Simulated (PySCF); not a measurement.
# C6H12OSi: results and run times by method

C6H12OSi (SMILES O=CC1CCC[SiH2]C1) has 20 atoms, and is taken here as neutral and with spin multiplicity 1. An NMR calculation at the B3LYP/pcSseg-1 level (203 basis functions) finished in 27 s in PySCF, on 1 thread of an Arm Neoverse V2.

Neighbour distances include: Si–C 1.88 to 1.89 Å, C–O 1.20 Å, C–C 1.51 to 1.54 Å, Si–H 1.50 Å. NMR calculations, computed with PySCF 2.14.0 (with in-house routines). Settings: pcSseg-1 (203 functions); density fitting. Each run used 1 thread of an Arm Neoverse V2.
- B3LYP: 27 s; mean C shielding 123.3 ppm, mean H shielding 29.05 ppm, HOMO–LUMO gap 6.06 eV
- PBE0 (also field gradients): 28 s; mean C shielding 129.9 ppm, mean H shielding 28.92 ppm, HOMO–LUMO gap 6.54 eV

No ratio is drawn from the two times, since the runs differ in settings.

Times are wall-clock times, each measured once on a host shared with other jobs, which makes it rough. Results belong to these settings; their convergence is not shown here.
